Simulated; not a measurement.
# HfICl3 at 11 levels of theory: results, times and hardware

HfICl3 (SMILES [Cl][Hf]([Cl])([Cl])[I]) has 5 atoms, and is taken here as neutral and with spin multiplicity 1. A run at the CCSD(T)/def2-TZVPP level (232 basis functions) finished in 5.9 min, on 4 threads of an Arm Neoverse V1. Every run below took under ten minutes.

Neighbour distances: Hf–I 2.69 Å, Hf–Cl 2.32 Å. Single points, run with an electronic-structure code. Settings: core potential. Each run used 4 threads of an Arm Neoverse V1.

| Method | Basis | Energy (hartree) | Correlation energy (hartree) | HOMO–LUMO gap (eV) | Dipole (D) | Wall time | Notes |
| --- | --- | --- | --- | --- | --- | --- | --- |
| BLYP-D4 | def2-TZVPP (232 functions) | −1726.62455 | – | 4.18 | – | 3.0 s |  |
| revPBE-D4 | def2-TZVPP (232 functions) | −1726.54247 | – | 4.25 | – | 2.8 s |  |
| B97M-V | def2-TZVPP (232 functions) | −1726.33670 | – | 4.76 | – | 18 s |  |
| r²SCAN-D4 | def2-TZVPP (232 functions) | −1726.75328 | – | 4.68 | 0.34 | 8.0 s | also forces |
| HSE06-D4 | def2-TZVPP (232 functions) | −1726.22489 | – | 5.36 | – | 6.0 s |  |
| PBE0-D4 | def2-TZVPP (232 functions) | −1726.25052 | – | 6.12 | – | 5.5 s |  |
| r²SCAN0-D4 | def2-TZVPP (232 functions) | −1726.67366 | – | 6.43 | – | 10 s |  |
| B2PLYP | def2-TZVPP (232 functions) | −1726.04144 | – | – | – | 9.0 s | 19 frozen orbitals |
| MP2 | def2-QZVPP (373 functions) | −1724.71136 | −1.65203 | – | – | 16 s | 19 frozen orbitals |
| RPA@PBE | def2-TZVPP (232 functions) | −1724.92909 | −1.98461 | – | – | 9.0 s | 19 frozen orbitals |
| CCSD(T) | def2-TZVPP (232 functions) | −1724.45048 | −1.43091 | – | – | 5.9 min | 19 frozen orbitals |

At the same numerical settings on the same kind of machine, B2PLYP/def2-TZVPP took about 3.0 times as long as BLYP-D4/def2-TZVPP, RPA@PBE/def2-TZVPP about 3.0 times and CCSD(T)/def2-TZVPP about 120 times. No ratio to BLYP-D4/def2-TZVPP is drawn for r²SCAN-D4/def2-TZVPP or MP2/def2-QZVPP, since the runs differ in settings.

The CCSD(T)/def2-TZVPP run was launched with `dft run in.yaml --threads 4 --pin off --events-out ev --progress --plain --max-ram 10444MiB`.

Times are wall-clock times, each measured once on a shared host, where other jobs can slow it. The program was a development build of December 2026, and later builds may differ in speed. Unless noted, its times include a search for a lower state from other starts. The results hold for the settings shown, and need not be converged.
